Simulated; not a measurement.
# CH4AlBrS: results and run times by method

CH4AlBrS has 8 atoms, and is taken here with a charge of +1 and with spin multiplicity 2. A run at the CCSD(T)/def2-QZVPP level (406 basis functions) took 2.4 min, on one NVIDIA H100 GPU and 1 thread of an AMD EPYC 7R13 (Zen 3). Every run below took under five minutes.

Neighbour distances include: Al–Br 2.26 Å, Al–S 2.18 Å, Al–C 1.94 Å, S–H 1.35 Å. The geometry need not be a minimum. Single points, computed with an electronic-structure code. Settings: unrestricted.

| Method | Basis | Energy (hartree) | Correlation energy (hartree) | Wall time | Hardware | Notes |
| --- | --- | --- | --- | --- | --- | --- |
| PBE | def2-TZVP (177 functions) | −3254.34724 | – | 26 s | 1 thread, AMD EPYC 7R13 (Zen 3) |  |
| r²SCAN | def2-TZVP (177 functions) | −3255.00365 | – | 79 s | 1 thread, AMD EPYC 7R13 (Zen 3) |  |
| B3LYP | def2-TZVP (177 functions) | −3255.16316 | – | 51 s | 1 thread, AMD EPYC 7R13 (Zen 3) |  |
| PBE0 | def2-TZVP (177 functions) | −3254.48872 | – | 60 s | 1 thread, AMD EPYC 7R13 (Zen 3) |  |
| ωB97M-V | def2-TZVP (177 functions) | −3254.87373 | – | 1.8 min | 1 thread, AMD EPYC 7R13 (Zen 3) |  |
| B2PLYP | def2-TZVP (177 functions) | −3254.38056 | – | 51 s | 1 thread, AMD EPYC 7R13 (Zen 3) | 25 frozen orbitals |
| CCSD(T) | def2-TZVPP (219 functions) | −3252.52975 | −0.62803 | 42 s | 1 × NVIDIA H100 + 1 thread, AMD EPYC 7R13 (Zen 3) | 25 frozen orbitals |
| CCSD(T) | def2-QZVPP (406 functions) | −3252.64441 | −0.67326 | 2.4 min | 1 × NVIDIA H100 + 1 thread, AMD EPYC 7R13 (Zen 3) | 25 frozen orbitals |

No ratio to PBE/def2-TZVP is drawn for the higher levels, because of different hardware or settings or searches for a lower state.

The CCSD(T)/def2-QZVPP run was launched with `dft run in.yaml --threads 1 --pin off --events-out ev --progress --plain --max-ram 16896MiB --backend cuda --devices 0, --max-vram 18GiB`.

Times are wall-clock times, each measured once on a shared host, where other jobs can slow it. Other jobs may have used the GPU too. The program was a development build of December 2026, and later builds may differ in speed. Unless noted, its times include a search for a lower state from other starts. Results belong to these settings; their convergence is not shown here.
